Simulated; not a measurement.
C2H4BBr at 2 levels of theory: results, times and hardware

C2H4BBr (SMILES BC(=C)Br) has 8 atoms, and is taken here as neutral and with spin multiplicity 3, which need not be its ground state. A run at the r²SCAN-D4/def2-SVP level (94 basis functions) needed 3.0 s, on 2 threads of an Arm Neoverse V1. Every run below took under ten seconds.

Neighbour distances include: C–Br 1.90 Å, C–C 1.34 Å, B–C 1.54 Å, C–H 1.08 to 1.09 Å. Single point with forces, run with an electronic-structure code. Settings: 6-31G (62 functions); unrestricted. PBEsol-D3(BJ)-ATM took 3.8 s on 2 threads of an Arm Neoverse V1. Result: energy −2674.38324 hartree, dipole 2.78 D.

Another geometry was used too. Neighbour distances include: C–Br 1.94 Å, C–C 1.33 Å, B–C 1.54 Å, C–H 1.08 Å. Single point, run with an electronic-structure code. Settings: def2-SVP (94 functions); unrestricted; no search from other starts. r²SCAN-D4 took 3.0 s on 2 threads of an Arm Neoverse V1. Result: energy −2677.00156 hartree.

The r²SCAN-D4/def2-SVP run was launched with:
    dft run input.yaml --threads 2 --pin off --max-ram 5220MiB --events-out events.jsonl --progress --plain --runs-dir runs

Each time is the wall time of a single run on a shared host, where other jobs can slow it. The program was a development build of December 2026, and later builds may differ in speed. Unless noted, its times include a search for a lower state from other starts. The results hold for the settings shown, and need not be converged.
